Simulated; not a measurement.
# Timings for C3H2NaO: HF and r²SCAN

C3H2NaO (SMILES [C]1[CH]2[CH]3[O][Na]123) has 7 atoms, and is taken here as neutral and with spin multiplicity 2. A run at the r²SCAN-D4/def2-SVP level (81 basis functions) finished in 4.8 s, on 2 threads of an Intel Xeon at 2.5 GHz (Skylake/Cascade Lake).

Neighbour distances include: Na–O 2.05 Å, Na–C 2.28 to 2.81 Å, C–O 1.23 Å, C–C 1.34 to 1.43 Å. Single points, computed with an electronic-structure code. Settings: unrestricted. Each run used 2 threads of an Intel Xeon at 2.5 GHz (Skylake/Cascade Lake).
- r²SCAN-D4 (def2-SVP, 81 functions; no search from other starts): 4.8 s; energy −352.60287 hartree
- HF (STO-3G, 31 functions): 1.3 s; energy −346.97024 hartree

No cost ratio is given, since the runs differ in settings. ⟨S²⟩ of the unrestricted determinant reaches 1.09, against 0.75 for a pure spin state.

The r²SCAN-D4/def2-SVP run was launched with `dft run input.yaml --threads 2 --pin off --max-ram 4350MiB --events-out events.jsonl --progress --plain --runs-dir runs`.

Times are wall-clock times, each measured once on a host shared with other jobs, which makes it rough. The program was a development build of December 2026, and later builds may differ in speed. Unless noted, its times include a search for a lower state from other starts. Results belong to these settings; their convergence is not shown here.
